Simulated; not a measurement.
# The cost of calculations on C33H24N8

C33H24N8 (SMILES CN(C)c1ccc(-c2ccc(-c3ccc(-c4ccc(-c5ccc(-c6ccc(C#N)nc6)nc5)nc4)nc3)nc2)nc1) has 65 atoms, and is taken here as neutral and with spin multiplicity 1. A run at the PBE0-D4/def2-SVP level (694 basis functions) finished in 14 s, on one NVIDIA H100 GPU and 2 threads of an AMD EPYC 7R13 (Zen 3), building on an earlier run. Every run below took under a minute.

Neighbour distances: C–N 1.16 to 1.45 Å, C–C 1.39 to 1.48 Å, C–H 1.09 to 1.11 Å. Single points, computed with an electronic-structure code. Settings: no search from other starts. Each run used one NVIDIA H100 GPU and 2 threads of an AMD EPYC 7R13 (Zen 3).

| Method | Basis | Energy (hartree) | Correlation energy (hartree) | HOMO–LUMO gap (eV) | Dipole (D) | Wall time | Notes |
| --- | --- | --- | --- | --- | --- | --- | --- |
| PBE-D4 | def2-SVP (694 functions) | −1706.76952 | – | 1.79 | 18.20 | 7.0 s | density fitting; started from an earlier run; also forces |
| r²SCAN-D4 | def2-SVP (694 functions) | −1707.80433 | – | 1.93 | – | 9.5 s | density fitting; started from an earlier run |
| PBE0-D4 | def2-SVP (694 functions) | −1706.85958 | – | 3.24 | 17.56 | 14 s | density fitting; started from an earlier run; also forces |
| RPA@HF | STO-3G (229 functions) | −1680.78853 | −2.60941 | – | – | 11 s | 41 frozen orbitals |

No ratio to PBE-D4/def2-SVP is drawn for r²SCAN-D4/def2-SVP, PBE0-D4/def2-SVP or RPA@HF/STO-3G, because of different settings or a start from an earlier run.

The PBE0-D4/def2-SVP run was launched with `dft run in.yaml --threads 2 --pin off --events-out ev --progress --plain --max-ram 32768MiB --backend cuda --devices 0, --max-vram 18GiB`.

Each time is the wall time of a single run on a shared host, where other jobs can slow it. Other jobs may have used the GPU too. The program was a development build of December 2026, and later builds may differ in speed. Results belong to these settings; their convergence is not shown here.
